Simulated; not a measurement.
# Timings for Cl2F: CAM-B3LYP and PBE0

Cl2F has 3 atoms, and is taken here with a charge of −1 and with spin multiplicity 1. A run at the PBE0-D4/def2-TZVPD level (132 basis functions) finished in 3.5 s, on 1 thread of an Arm Neoverse V2. Every run below took under ten seconds.

Neighbour distances: Cl–F 1.83 Å. No bond of normal length joins Cl and ClF, which come within 2.95 Å. Single point with forces, run with an electronic-structure code. Settings: def2-TZVPD (132 functions). CAM-B3LYP-D4 took 9.5 s on 1 thread of an Arm Neoverse N1. Result: energy −1020.29972 hartree.

Another geometry was used too. Neighbour distances: Cl–F 1.84 Å. No bond of normal length joins Cl and ClF, which come within 2.05 Å. Single point with forces, computed with an electronic-structure code. Settings: def2-TZVPD (132 functions). PBE0-D4 took 3.5 s on 1 thread of an Arm Neoverse V2. Result: energy −1019.90788 hartree.

The PBE0-D4 run was launched with `dft run input.yaml --threads 1 --pin off --max-ram 2560MiB --backend cpu --events-out ev --progress --plain --runs-dir out`.

Times are wall-clock times, each measured once on a host shared with other jobs, which makes it rough. The times of the program are those of a development build of December 2026. Unless noted, its times include a search for a lower state from other starts. The results hold for the settings shown, and need not be converged.
